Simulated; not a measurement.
# CHGeSi: results and run times by method

CHGeSi has 4 atoms, and is taken here as neutral and with spin multiplicity 6, which need not be its ground state. A run at the CCSDT(Q)/cc-pVDZ level (64 basis functions) finished in 53 s, on 1 thread of an Intel Xeon Platinum 8488C (Sapphire Rapids). Every run below took under a minute.

Neighbour distances: Ge–Si 2.39 Å, Ge–C 2.09 Å, Si–C 1.74 Å, C–H 1.08 Å. Single points, computed with an electronic-structure code. Each run used 1 thread of an Intel Xeon Platinum 8488C (Sapphire Rapids).

| Method | Basis | Energy (hartree) | Correlation energy (hartree) | Wall time | Notes |
| --- | --- | --- | --- | --- | --- |
| PBE | cc-pVDZ (64 functions) | −2404.37224 | – | 4.9 s | unrestricted |
| r²SCAN | cc-pVDZ (64 functions) | −2404.82790 | – | 4.2 s | unrestricted |
| HF | cc-pVDZ (64 functions) | −2402.48609 | – | 3.7 s | unrestricted |
| B3LYP | cc-pVDZ (64 functions) | −2404.94048 | – | 2.5 s | unrestricted |
| PBE0 | cc-pVDZ (64 functions) | −2404.45715 | – | 3.0 s | unrestricted |
| ωB97M-V | cc-pVDZ (64 functions) | −2404.72689 | – | 10 s | unrestricted |
| B2PLYP | cc-pVDZ (64 functions) | −2404.29269 | – | 3.7 s | 20 frozen orbitals; unrestricted |
| MP2 | def2-SVP (69 functions) | −2402.34402 | −0.21671 | 6.5 s | 20 frozen orbitals; unrestricted; also forces |
| RPA@PBE | cc-pVDZ (64 functions) | −2402.87224 | −0.41693 | 8.0 s | 20 frozen orbitals; unrestricted |
| MRCISD+Q(13,11) | cc-pVDZ (64 functions) | −2402.75375 | – | 17 s | frozen core; restricted open-shell |
| CCSD | cc-pVDZ (64 functions) | −2402.76191 | −0.27582 | 12 s | 15 frozen orbitals; unrestricted |
| CCSD(T) | cc-pVDZ (64 functions) | −2402.75523 | −0.26914 | 8.5 s | 20 frozen orbitals; unrestricted |
| CCSDT(Q) | cc-pVDZ (64 functions) | −2402.75790 | −0.27181 | 53 s | 20 frozen orbitals; unrestricted |

No ratio to PBE/cc-pVDZ is drawn for the higher levels, because of different settings or searches for a lower state. CCSDT(Q)/cc-pVDZ lies 2.67 millihartree below CCSD(T)/cc-pVDZ.

The CCSDT(Q)/cc-pVDZ run was launched with `dft run in.yaml --threads 1 --pin off --events-out ev --progress --plain --max-ram 2393MiB`.

Each time is the wall time of a single run on a shared host, where other jobs can slow it. The times of the program are those of a development build of December 2026. Unless noted, its times include a search for a lower state from other starts. The results hold for the settings shown, and need not be converged.
